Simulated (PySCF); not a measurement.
# CH4FNSi2: results and run times by method

CH4FNSi2 (SMILES N#C[SiH2][SiH2]F) has 9 atoms, and is taken here as neutral and with spin multiplicity 1. An NMR calculation at the B3LYP/pcSseg-2 level (250 basis functions) finished in 37 s in PySCF, on 1 thread of an Arm Neoverse N1. Every run below took under a minute.

Neighbour distances include: Si–Si 2.35 Å, Si–F 1.63 Å, Si–C 1.86 Å, C–N 1.16 Å. NMR calculations, computed with PySCF 2.14.0 (with in-house routines). Settings: pcSseg-2 (250 functions); density fitting. Hardware for each run: 1 thread of an Arm Neoverse N1.

| Method | Mean C shielding (ppm) | Mean H shielding (ppm) | HOMO–LUMO gap (eV) | Wall time |
| --- | --- | --- | --- | --- |
| KT3 | 72.5 | 26.45 | 5.51 | 46 s |
| PBE | 61.2 | 26.03 | 5.41 | 44 s |
| B3LYP | 57.2 | 26.48 | 7.11 | 37 s |
| PBE0 | 60.1 | 26.26 | 7.49 | 35 s |
| WP04 | 50.6 | 27.28 | 6.93 | 36 s |

At the same numerical settings on the same kind of machine, PBE0 took about 0.80 times as long as PBE. A ratio under one can come from fewer iterations or a quieter host.

Each time is the wall time of a single run on a host shared with other jobs, which makes it rough. The results hold for the settings shown, and need not be converged.
